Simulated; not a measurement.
# ReSe2: results and run times by method

ReSe2 has 3 atoms, and is taken here with a charge of +1 and with spin multiplicity 3, which need not be its ground state. A run at the RPA@PBE/def2-TZVP level (136 basis functions) finished in 4.2 s, on 4 threads of an Arm Neoverse V2, building on an earlier run. Every run below took under a minute.

Neighbour distances: Re–Se 2.20 Å. Single points, run with an electronic-structure code. Settings: def2-TZVP (136 functions); unrestricted; no search from other starts; core potential; started from an earlier run. Each run used 4 threads of an Arm Neoverse V2.

| Method | Energy (hartree) | Correlation energy (hartree) | Wall time | Notes |
| --- | --- | --- | --- | --- |
| PBE-D4 | −4880.48320 | – | 2.4 s |  |
| revPBE-D4 | −4880.84496 | – | 2.4 s |  |
| r²SCAN-D4 | −4881.16160 | – | 6.5 s |  |
| LC-ωPBE | −4880.43729 | – | 19 s |  |
| PBE0-D4 | −4880.55482 | – | 4.9 s |  |
| ωB97X-V | −4880.61097 | – | 19 s |  |
| RPA@PBE | −4878.18152 | −1.31046 | 4.2 s | 18 frozen orbitals |

No ratio to PBE-D4 is drawn for the higher levels, because of a start from an earlier run. ⟨S²⟩ of the unrestricted determinant reaches 2.59, against 2.00 for a pure spin state.

The RPA@PBE run was launched with `dft run in.yaml --threads 4 --pin off --events-out ev --progress --plain --max-ram 3916MiB`.

Each time is the wall time of a single run on a host shared with other jobs, which makes it rough. The times of the program are those of a development build of December 2026. Results belong to these settings; their convergence is not shown here.
